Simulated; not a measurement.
The cost of calculations on GaSi2H2OF

GaSi2H2OF has 7 atoms, and is taken here as neutral and with spin multiplicity 1. A run at the r²SCAN-D4/def2-SVP level (106 basis functions) took 1.1 s, on 2 threads of an Intel Xeon 6975P-C (Granite Rapids). Every run below took under ten seconds.

Neighbour distances: Ga–Si 2.66 Å, Si–F 1.71 Å, Si–O 1.59 to 1.68 Å, Si–H 1.49 Å. No bond of normal length joins GaSi2HOF and H, which come within 2.21 Å. Single points, computed with an electronic-structure code. Each one ran with 2 threads of an Intel Xeon 6975P-C (Granite Rapids).

Method     Basis                     Energy (hartree)  HOMO–LUMO gap (eV)  Wall time  Notes
r²SCAN-D4  def2-SVP (106 functions)  −2679.42307       2.61                1.1 s      no search from other starts
HF         STO-3G (48 functions)     −2644.95950       –                   0.60 s

No cost ratio is given, since the runs differ in settings.

The r²SCAN-D4/def2-SVP run was launched with:
    dft run input.yaml --threads 2 --pin off --max-ram 4350MiB --events-out events.jsonl --progress --plain --runs-dir runs

Each time is the wall time of a single run on a host shared with other jobs, which makes it rough. The times of the program are those of a development build of December 2026. Unless noted, its times include a search for a lower state from other starts. Results belong to these settings; their convergence is not shown here.
